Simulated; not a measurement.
# Timings for C5H3NSe2: HF and r²SCAN

C5H3NSe2 (SMILES C#CC(=C)[Se][Se]C#N) has 11 atoms, and is taken here as neutral and with spin multiplicity 1. A run at the r²SCAN-D4/def2-SVP level (163 basis functions) took 2.6 s, on 4 threads of an Arm Neoverse V1. Every run below took under ten seconds.

Neighbour distances include: Se–Se 2.29 Å, C–Se 1.83 to 1.96 Å, C–N 1.15 Å, C–C 1.20 to 1.40 Å. Single points, computed with an electronic-structure code. Hardware for each run: 4 threads of an Arm Neoverse V1.
- r²SCAN-D4 (def2-SVP, 163 functions; no search from other starts): 2.6 s; energy −5049.15391 hartree
- HF (STO-3G, 69 functions): 0.42 s; energy −4989.49054 hartree

No cost ratio is given, since the runs differ in settings.

The r²SCAN-D4/def2-SVP run was launched with `dft run input.yaml --threads 4 --pin off --max-ram 7830MiB --events-out events.jsonl --progress --plain --runs-dir runs`.

Times are wall-clock times, each measured once on a shared host, where other jobs can slow it. The program was a development build of December 2026, and later builds may differ in speed. Unless noted, its times include a search for a lower state from other starts. Results belong to these settings; their convergence is not shown here.
